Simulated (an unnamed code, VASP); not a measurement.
# B31N32 at 2 levels of theory: results, times and hardware

The system is a supercell of composition B31N32 with a charge of −3 per cell. A run at the HSE06 level (63 atoms, 1×1×1 shifted k mesh) needed 5.5 s in the unnamed code, on one NVIDIA GB200 GPU and 8 threads of an Arm Neoverse V2.

Cell: 63 atoms, edges of 7.212 Å, angles of 90°, 5.95 Å³ per atom. Single point with forces, populations and analysis of states, run with the unnamed code. Settings: plane waves to 420 eV with PAW; a 1×1×1 shifted k mesh; no spin polarisation; symmetry off. HSE06 took 5.5 s on one NVIDIA GB200 GPU and 8 threads of an Arm Neoverse V2. Result: gap 5.57 eV, largest force 0.189 eV/Å.

The cell is the same as above. Single point with forces, stress and fields on a grid, run with VASP 6.6.1. Settings: plane waves to 520 eV with PAW (B, N); a 1×1×1 shifted k mesh; no spin polarisation; symmetry off; PBEsol with 1 MPI rank on an Intel Xeon Platinum 8259CL (Cascade Lake). Result: largest force 0.021 eV/Å.

The HSE06 run was launched with `dft run in.yaml --threads 8 --pin off --max-ram 118750MiB --runs-dir r --events-out ev --progress --plain --backend cuda --devices 0, --max-vram 170GiB`.

Times are wall-clock times, each measured once on a host shared with other jobs, which makes it rough. Other jobs may have used the GPU too. The unnamed code was a development build of December 2026, and later builds may differ in speed. Gaps lie between the cell's highest filled and lowest empty level on the k mesh. The 1×1×1 mesh is coarse, and a denser one would cost more. The results hold for the settings shown, and need not be converged.
